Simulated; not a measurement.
# Timings for In2Ga: PBE, PBE0 and more

In2Ga has 3 atoms, and is taken here as neutral and with spin multiplicity 2. A run at the PBE0-D4/def2-TZVPD level (166 basis functions) needed 4.0 s, on 4 threads of an AMD EPYC 9R45 (Zen 5), building on an earlier run. Every run below took under ten seconds.

Neighbour distances: In–In 2.93 Å, In–Ga 2.64 Å. Single points, computed with an electronic-structure code. Settings: def2-TZVPD (166 functions); unrestricted; no search from other starts; core potential; started from an earlier run. Each one ran with 4 threads of an AMD EPYC 9R45 (Zen 5).

| Method | Energy (hartree) | Wall time |
| --- | --- | --- |
| PBE-D4 | −2304.86771 | 2.5 s |
| r²SCAN-D4 | −2305.27181 | 4.8 s |
| PBE0-D4 | −2304.88913 | 4.0 s |

No ratio to PBE-D4 is drawn for r²SCAN-D4 or PBE0-D4, because of a start from an earlier run. ⟨S²⟩ of the unrestricted determinant reaches 1.40, against 0.75 for a pure spin state.

The PBE0-D4 run was launched with `dft run in.yaml --threads 4 --pin off --events-out ev --progress --plain --max-ram 3916MiB`.

Times are wall-clock times, each measured once on a host shared with other jobs, which makes it rough. The program was a development build of December 2026, and later builds may differ in speed. Results belong to these settings; their convergence is not shown here.
